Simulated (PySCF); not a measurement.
# C2H6BiBr3 at 4 levels of theory: results, times and hardware

C2H6BiBr3 has 12 atoms, and is taken here as neutral and with spin multiplicity 1. A run at the TPSSh level (180 basis functions) finished in 23 s in PySCF, on 4 threads of an Intel Xeon 6975P-C (Granite Rapids), building on an earlier run.

Neighbour distances: Bi–Br 2.68 Å, C–Bi 2.25 Å, C–H 1.10 Å. Single points with forces, run with PySCF 2.14.0. Settings: Bi def2-SVP with ECP60, C def2-SVP, H def2-SVP, Br def2-SVP (180 functions); density fitting; started from an earlier run. Each one ran with 4 threads of an Intel Xeon 6975P-C (Granite Rapids).

| Method | Energy (hartree) | HOMO–LUMO gap (eV) | Wall time |
| --- | --- | --- | --- |
| BP86 | −8016.95305 | 2.37 | 18 s |
| M06-L | −8015.80845 | 2.73 | 22 s |
| HF | −8009.05025 | 9.58 | 9.8 s |
| TPSSh | −8015.68269 | 3.27 | 23 s |

No ratio to BP86 is drawn for M06-L or TPSSh, because of a start from an earlier run.

The TPSSh run was launched with `OMP_NUM_THREADS=4 python run.py`.

Times are wall-clock times, each measured once on a shared host, where other jobs can slow it. Results belong to these settings; their convergence is not shown here.
